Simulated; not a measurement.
# C28H16Se7: results and run times by method

C28H16Se7 has 51 atoms, and is taken here with a charge of −1 and with spin multiplicity 2. A run at the PBE0-D4/def2-SVP level (696 basis functions) took 62 s, on one NVIDIA H100 GPU and 5 threads of an AMD EPYC 7R13 (Zen 3). Every run below took under five minutes.

Neighbour distances: C–Se 1.87 to 1.90 Å, C–C 1.38 to 1.44 Å, C–H 1.10 Å. Single points, run with an electronic-structure code. Settings: def2-SVP (696 functions); unrestricted; no search from other starts; density fitting. Each run used one NVIDIA H100 GPU and 5 threads of an AMD EPYC 7R13 (Zen 3).

| Method | Energy (hartree) | Wall time | Notes |
| --- | --- | --- | --- |
| PBE-D4 | −17880.94649 | 35 s | started from an earlier run |
| PBE0-D4 | −17881.51504 | 62 s |  |

No cost ratio is given, since the runs differ in settings.

The PBE0-D4 run was launched with `dft run in.yaml --threads 5 --pin off --events-out ev --progress --plain --max-ram 66560MiB --backend cuda --devices 0, --max-vram 37GiB`.

Each time is the wall time of a single run on a shared host, where other jobs can slow it. Other jobs may have used the GPU too. The times of the program are those of a development build of December 2026. Results belong to these settings; their convergence is not shown here.
